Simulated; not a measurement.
# The cost of calculations on N2SO2

N2SO2 (SMILES N#N.O=S=O) has 5 atoms, and is taken here as neutral and with spin multiplicity 1. A run at the CCSD(T)/def2-TZVPPD level (205 basis functions) needed 32 s, on 4 threads of an Intel Xeon Platinum 8375C (Ice Lake). Every run below took under a minute.

Neighbour distances: S–O 1.43 Å, N–N 1.09 Å. No bond of normal length joins N2 and SO2, which come within 3.32 Å. Single points, computed with an electronic-structure code. Each one ran with 4 threads of an Intel Xeon Platinum 8375C (Ice Lake).

| Method | Basis | Energy (hartree) | Correlation energy (hartree) | HOMO–LUMO gap (eV) | Wall time | Notes |
| --- | --- | --- | --- | --- | --- | --- |
| BLYP-D4 | def2-TZVPPD (205 functions) | −658.27849 | – | – | 1.1 s |  |
| PBE-D4 | def2-TZVPPD (205 functions) | −657.86068 | – | – | 1.0 s |  |
| B97M-V | def2-TZVPPD (205 functions) | −658.11799 | – | – | 2.9 s |  |
| r²SCAN-D4 | def2-TZVPPD (205 functions) | −658.13247 | – | – | 1.5 s |  |
| HF | STO-3G (29 functions) | −648.09793 | – | – | 0.10 s |  |
| B3LYP-D4 | def2-TZVPPD (205 functions) | −658.30477 | – | – | 1.6 s |  |
| HSE06-D4 | def2-TZVPPD (205 functions) | −657.84625 | – | – | 1.6 s |  |
| PBE0-D4 | def2-TZVPPD (205 functions) | −657.86475 | – | 6.18 | 1.4 s |  |
| B2PLYP | def2-TZVPPD (205 functions) | −658.00599 | – | – | 2.9 s | 9 frozen orbitals |
| MP2 | def2-QZVPPD (337 functions) | −657.42590 | −1.10687 | – | 6.5 s | 9 frozen orbitals |
| CCSD(T) | def2-TZVPPD (205 functions) | −657.37225 | −1.07649 | – | 32 s | 9 frozen orbitals |

With matching settings and hardware, PBE0-D4/def2-TZVPPD took about 1.4 times as long as PBE-D4/def2-TZVPPD, B2PLYP/def2-TZVPPD about 2.9 times and CCSD(T)/def2-TZVPPD about 32 times. No ratio to PBE-D4/def2-TZVPPD is drawn for MP2/def2-QZVPPD, since the runs differ in settings.

The CCSD(T)/def2-TZVPPD run was launched with `dft run in.yaml --threads 4 --pin off --events-out ev --progress --plain --max-ram 9574MiB`.

Times are wall-clock times, each measured once on a host shared with other jobs, which makes it rough. The program was a development build of December 2026, and later builds may differ in speed. Unless noted, its times include a search for a lower state from other starts. The results hold for the settings shown, and need not be converged.
